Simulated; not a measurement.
# What PBE and PBE0 cost for C48H38

C48H38 (SMILES [H]C=Cc1ccc(C=Cc2ccc(C=Cc3ccc(C=Cc4ccc(C=Cc5ccc(C=Cc6ccccc6)cc5)cc4)cc3)cc2)cc1) has 86 atoms, and is taken here as neutral and with spin multiplicity 1. A run at the PBE0-D4/def2-SVP level (862 basis functions) took 9.5 s, on one NVIDIA H100 GPU and 4 threads of an AMD EPYC 7R13 (Zen 3), building on an earlier run. Every run below took under ten seconds.

Neighbour distances: C–C 1.35 to 1.47 Å, C–H 1.10 Å. Single points, computed with an electronic-structure code. Settings: def2-SVP (862 functions); no search from other starts; density fitting; started from an earlier run. Hardware for each run: one NVIDIA H100 GPU and 4 threads of an AMD EPYC 7R13 (Zen 3).
- PBE-D4 (also forces): 9.0 s; energy −1848.37437 hartree, HOMO–LUMO gap 1.54 eV, dipole 0.34 D
- r²SCAN-D4: 8.0 s; energy −1849.57027 hartree, HOMO–LUMO gap 1.67 eV
- PBE0-D4 (also forces): 9.5 s; energy −1848.53706 hartree, HOMO–LUMO gap 2.81 eV, dipole 0.27 D

No ratio to PBE-D4 is drawn for r²SCAN-D4 or PBE0-D4, because of different settings or a start from an earlier run.

The PBE0-D4 run was launched with `dft run in.yaml --threads 4 --pin off --events-out ev --progress --plain --max-ram 66560MiB --backend cuda --devices 0, --max-vram 37GiB`.

Each time is the wall time of a single run on a shared host, where other jobs can slow it. Other jobs may have used the GPU too. The program was a development build of December 2026, and later builds may differ in speed. Results belong to these settings; their convergence is not shown here.
